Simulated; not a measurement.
# What PBE and PBE0 cost for ZnO2

ZnO2 has 3 atoms, and is taken here as neutral and with spin multiplicity 1. A run at the PBE0-D4/def2-TZVPD level (131 basis functions) needed 3.5 s, on 4 threads of an Arm Neoverse V2, building on an earlier run. Every run below took under ten seconds.

Neighbour distances: Zn–O 1.74 Å. Single points, computed with an electronic-structure code. Settings: def2-TZVPD (131 functions); no search from other starts; started from an earlier run. Each one ran with 4 threads of an Arm Neoverse V2.
- PBE-D4: 2.6 s; energy −1929.31209 hartree
- r²SCAN-D4: 3.6 s; energy −1929.62400 hartree
- PBE0-D4: 3.5 s; energy −1929.27190 hartree, HOMO–LUMO gap 1.87 eV

No ratio to PBE-D4 is drawn for r²SCAN-D4 or PBE0-D4, because of a start from an earlier run.

The PBE0-D4 run was launched with `dft run in.yaml --threads 4 --pin off --events-out ev --progress --plain --max-ram 3916MiB`.

Each time is the wall time of a single run on a host shared with other jobs, which makes it rough. The times of the program are those of a development build of December 2026. The results hold for the settings shown, and need not be converged.
